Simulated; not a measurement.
# How long does CCSD(T) take for CH8FNOSi2?

CH8FNOSi2 (SMILES CO[Si](N)(F)[SiH3]) has 14 atoms, and is taken here as neutral and with spin multiplicity 1. A run at the CCSD(T)/def2-TZVPP level (320 basis functions) took 8.0 s, on one NVIDIA H100 GPU and 2 threads of an AMD EPYC 7R13 (Zen 3). Every run below took under ten seconds.

Neighbour distances include: Si–Si 2.34 Å, Si–F 1.60 Å, Si–O 1.63 Å, Si–N 1.71 Å. Single points, computed with an electronic-structure code. Each one ran with one NVIDIA H100 GPU and 2 threads of an AMD EPYC 7R13 (Zen 3).

| Method | Basis | Energy (hartree) | Correlation energy (hartree) | HOMO–LUMO gap (eV) | Dipole (D) | Wall time | Notes |
| --- | --- | --- | --- | --- | --- | --- | --- |
| PBE-D4 | def2-TZVPP (320 functions) | −851.40591 | – | 5.69 | 2.33 | 3.5 s | also forces |
| r²SCAN-D4 | def2-TZVPP (320 functions) | −851.81911 | – | 6.29 | 2.35 | 3.5 s | also forces |
| PBE0-D4 | def2-TZVPP (320 functions) | −851.47563 | – | 7.86 | – | 3.3 s |  |
| ωB97M-V | def2-TZVPP (320 functions) | −851.86336 | – | 11.67 | 2.32 | 7.0 s | also forces |
| ωB97X-V | def2-TZVPP (320 functions) | −851.82424 | – | 12.21 | – | 6.5 s |  |
| B2PLYP | def2-TZVPP (320 functions) | −851.57899 | – | – | – | 5.5 s | 14 frozen orbitals |
| MP2 | def2-QZVPP (608 functions) | −850.66948 | −1.20555 | – | – | 5.5 s | 14 frozen orbitals |
| CCSD(T) | def2-TZVPP (320 functions) | −850.64008 | −1.20804 | – | – | 8.0 s | 14 frozen orbitals |

No ratio to PBE-D4/def2-TZVPP is drawn for the higher levels, because of different settings or a GPU on a shared host.

The CCSD(T)/def2-TZVPP run was launched with `dft run in.yaml --threads 2 --pin off --events-out ev --progress --plain --max-ram 22528MiB --backend cuda --devices 0, --max-vram 18GiB`.

Times are wall-clock times, each measured once on a host shared with other jobs, which makes it rough. Other jobs may have used the GPU too. The times of the program are those of a development build of December 2026. Unless noted, its times include a search for a lower state from other starts. The results hold for the settings shown, and need not be converged.
